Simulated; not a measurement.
# How long does CCSD(T) take for CH4BNS?

CH4BNS has 8 atoms, and is taken here as neutral and with spin multiplicity 1. A run at the CCSD(T)/def2-TZVPP level (191 basis functions) took 42 s, on 2 threads of an Arm Neoverse V2.

Neighbour distances include: B–S 1.83 Å, C–N 1.27 Å, B–C 1.41 Å, S–H 1.34 Å. Single points, run with an electronic-structure code. Settings: def2-TZVPP (191 functions). Hardware for each run: 2 threads of an Arm Neoverse V2.
- PBE-D4: 2.0 s; energy −518.00642 hartree
- r²SCAN-D4: 3.9 s; energy −518.23147 hartree
- B3LYP-D4: 2.7 s; energy −518.36628 hartree
- PBE0-D4: 2.4 s; energy −518.04701 hartree, HOMO–LUMO gap 4.74 eV
- ωB97M-V: 7.0 s; energy −518.25501 hartree
- CCSD(T) (8 frozen orbitals): 42 s; energy −517.58825 hartree, correlation energy −0.70292 hartree

With matching settings and hardware, r²SCAN-D4 took about 1.9 times as long as PBE-D4, ωB97M-V about 3.5 times and CCSD(T) about 21 times.

The CCSD(T) run was launched with `dft run in.yaml --threads 2 --pin off --events-out ev --progress --plain --max-ram 4352MiB`.

Times are wall-clock times, each measured once on a shared host, where other jobs can slow it. The times of the program are those of a development build of December 2026. Unless noted, its times include a search for a lower state from other starts. The results hold for the settings shown, and need not be converged.
